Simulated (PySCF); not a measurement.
# C6H2FOS at 2 levels of theory: results, times and hardware

C6H2FOS (SMILES C#Cc1coc([S-])c1F) has 11 atoms, and is taken here with a charge of −1 and with spin multiplicity 1. An NMR calculation at the PBE0/pcSseg-1 level (170 basis functions) took 44 s in PySCF, on 1 thread of an Arm Neoverse N1. Every run below took under five minutes.

Neighbour distances include: C–S 1.68 Å, C–F 1.36 Å, C–O 1.36 to 1.37 Å, C–C 1.20 to 1.42 Å. NMR calculations, computed with PySCF 2.14.0 (with in-house routines). Settings: density fitting. Each one ran with 1 thread of an Arm Neoverse N1.

| Method | Basis | Mean C shielding (ppm) | Mean H shielding (ppm) | HOMO–LUMO gap (eV) | Wall time | Notes |
| --- | --- | --- | --- | --- | --- | --- |
| HCTH407 | aug-cc-pVDZ (229 functions) | 84.3 | 27.11 | 2.06 | 85 s |  |
| PBE0 | pcSseg-1 (170 functions) | 65.0 | 27.23 | 3.72 | 44 s | also field gradients and a triplet excitation |

No ratio is drawn from the two times, since the runs differ in settings.

Times are wall-clock times, each measured once on a host shared with other jobs, which makes it rough. Results belong to these settings; their convergence is not shown here.
